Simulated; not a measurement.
Timings for NaGa32N32: PBEsol and HSE06

The system is a supercell of composition NaGa32N32 with a charge of +1 per cell. A run at the HSE06 level (65 atoms, 1×1×1 shifted k mesh) took 14 s, on one NVIDIA GB200 GPU and 8 threads of an Arm Neoverse V2. Every run below took under a minute.

Cell: 65 atoms, edges of 8.996 Å, angles of 90°, 11.20 Å³ per atom. Single point with forces, populations and analysis of states, computed with an electronic-structure code. Settings: plane waves to 420 eV with PAW; a 1×1×1 shifted k mesh; no spin polarisation; symmetry off. HSE06 took 14 s on one NVIDIA GB200 GPU and 8 threads of an Arm Neoverse V2. Result: gap 4.29 eV, largest force 0.133 eV/Å.

Starting cell: 65 atoms, edges of 8.996 Å, angles of 90°, 11.20 Å³ per atom. Its atoms' positions may differ from those above. Relaxation of the atoms, run with an electronic-structure code. Further output: populations. Settings: plane waves to 420 eV with PAW; a 1×1×1 shifted k mesh; no spin polarisation; symmetry off. PBEsol took 3.8 s on one NVIDIA GB200 GPU and 8 threads of an Arm Neoverse V2. Result: gap 2.95 eV.

The HSE06 run was launched with:
    dft run in.yaml --threads 8 --pin off --max-ram 118750MiB --runs-dir r --events-out ev --progress --plain --backend cuda --devices 0, --max-vram 170GiB

Times are wall-clock times, each measured once on a host shared with other jobs, which makes it rough. Other jobs may have used the GPU too. The program was a development build of December 2026, and later builds may differ in speed. Gaps lie between the cell's highest filled and lowest empty level on the k mesh. The 1×1×1 mesh is coarse, and a denser one would cost more. The results hold for the settings shown, and need not be converged.
